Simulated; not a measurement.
What HF and r²SCAN cost for AlBSnSiH2

AlBSnSiH2 has 6 atoms, and is taken here as neutral and with spin multiplicity 1. A run at the r²SCAN-D4/def2-SVP level (86 basis functions) finished in 1.3 s, on 1 thread of an Intel Xeon 6975P-C (Granite Rapids). Every run below took under ten seconds.

Neighbour distances include: Sn–Si 2.50 Å, Al–Sn 2.71 Å, Al–Si 2.44 Å, Al–B 2.07 Å. Single points, computed with an electronic-structure code. Each one ran with 1 thread of an Intel Xeon 6975P-C (Granite Rapids).

Method     Basis                    Energy (hartree)  HOMO–LUMO gap (eV)  Wall time  Notes
r²SCAN-D4  def2-SVP (86 functions)  −772.01358        0.86                1.3 s      no search from other starts; core potential
HF         STO-3G (52 functions)    −6513.25392       –                   0.91 s

No cost ratio is given, since the runs differ in settings.

The r²SCAN-D4/def2-SVP run was launched with:
    dft run input.yaml --threads 1 --pin off --max-ram 2610MiB --events-out events.jsonl --progress --plain --runs-dir runs

Each time is the wall time of a single run on a shared host, where other jobs can slow it. The times of the program are those of a development build of December 2026. Unless noted, its times include a search for a lower state from other starts. Results belong to these settings; their convergence is not shown here.
